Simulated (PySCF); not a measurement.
What WP04 and PBE0 cost for C8H10N2Si

C8H10N2Si (SMILES C#Cc1cn([SiH2]C2CC2)cn1) has 21 atoms, and is taken here as neutral and with spin multiplicity 1. An NMR calculation at the PBE0/pcSseg-1 level (244 basis functions) finished in 1.7 min in PySCF, on 1 thread of an Arm Neoverse N1.

Neighbour distances include: Si–N 1.79 Å, Si–C 1.85 Å, C–N 1.30 to 1.38 Å, C–C 1.21 to 1.51 Å. NMR calculations, computed with PySCF 2.14.0 (with in-house routines). Settings: density fitting. Each one ran with 1 thread of an Arm Neoverse N1.

Method  Basis                     Mean C shielding (ppm)  Mean H shielding (ppm)  HOMO–LUMO gap (eV)  Wall time  Notes
PBE0    pcSseg-1 (244 functions)  112.5                   28.12                   6.22                1.7 min    continuum solvent, cyclohexane
WP04    pcSseg-2 (543 functions)  99.0                    28.68                   5.16                7.9 min

No ratio is drawn from the two times, since the runs differ in settings.

Times are wall-clock times, each measured once on a host shared with other jobs, which makes it rough. The results hold for the settings shown, and need not be converged.
